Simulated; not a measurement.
# PtTl2 at 2 levels of theory: results, times and hardware

The system is a crystal of composition PtTl2. A run at the r²SCAN level (3 atoms, 12×12×8 k mesh) finished in 39 s, on 1 thread of an Arm Neoverse V1.

Starting cell: 3 atoms, space group P-3m1, edges of 4.233, 4.233 and 5.296 Å, angles of 90°, 90° and 120°, 27.40 Å³ per atom. Relaxation of cell and atoms, computed with an electronic-structure code. Settings: plane waves to 420 eV with PAW; a 12×12×8 k mesh; no spin polarisation. PBE took 2.6 min on 1 thread of an Arm Neoverse V1. Result: relaxed volume 27.41 Å³/atom, no gap.

Another cell: 3 atoms, space group P-3m1, edges of 4.167, 4.167 and 5.467 Å, angles of 90°, 90° and 120°, 27.41 Å³ per atom. Single point with forces and stress, computed with an electronic-structure code. Settings: plane waves to 500 eV with PAW; a 12×12×8 k mesh; no spin polarisation. r²SCAN took 39 s on 1 thread of an Arm Neoverse V1. Result: no gap, pressure −2.2 GPa, largest force 0.153 eV/Å.

The r²SCAN run was launched with `dft run input.yaml --threads 1 --pin off --max-ram 2560MiB --backend cpu --events-out ev --progress --plain --runs-dir out`.

Each time is the wall time of a single run on a shared host, where other jobs can slow it. The times of the program are those of a development build of December 2026. Results belong to these settings; their convergence is not shown here.
